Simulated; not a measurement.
# C4H8O4Si: results and run times by method

C4H8O4Si has 17 atoms, and is taken here as neutral and with spin multiplicity 3, which need not be its ground state. A run at the PBE0-D4/def2-TZVP level (333 basis functions) took 46 s, on 4 threads of an Intel Xeon at 2.5 GHz. Every run below took under a minute.

Neighbour distances include: Si–O 1.72 Å, C–O 1.21 to 1.35 Å, C–C 1.50 Å, Si–H 1.48 Å. Single points, run with an electronic-structure code. Settings: def2-TZVP (333 functions); unrestricted; no search from other starts. Each one ran with 4 threads of an Intel Xeon at 2.5 GHz.
- PBE-D4 (started from an earlier run): 39 s; energy −747.10844 hartree
- r²SCAN-D4 (started from an earlier run): 25 s; energy −747.50862 hartree
- PBE0-D4: 46 s; energy −747.14250 hartree

No ratio to PBE-D4 is drawn for r²SCAN-D4 or PBE0-D4, because of different settings or a start from an earlier run.

The PBE0-D4 run was launched with `dft run in.yaml --threads 4 --pin off --events-out ev --progress --plain --max-ram 4787MiB`.

Each time is the wall time of a single run on a host shared with other jobs, which makes it rough. The program was a development build of December 2026, and later builds may differ in speed. The results hold for the settings shown, and need not be converged.
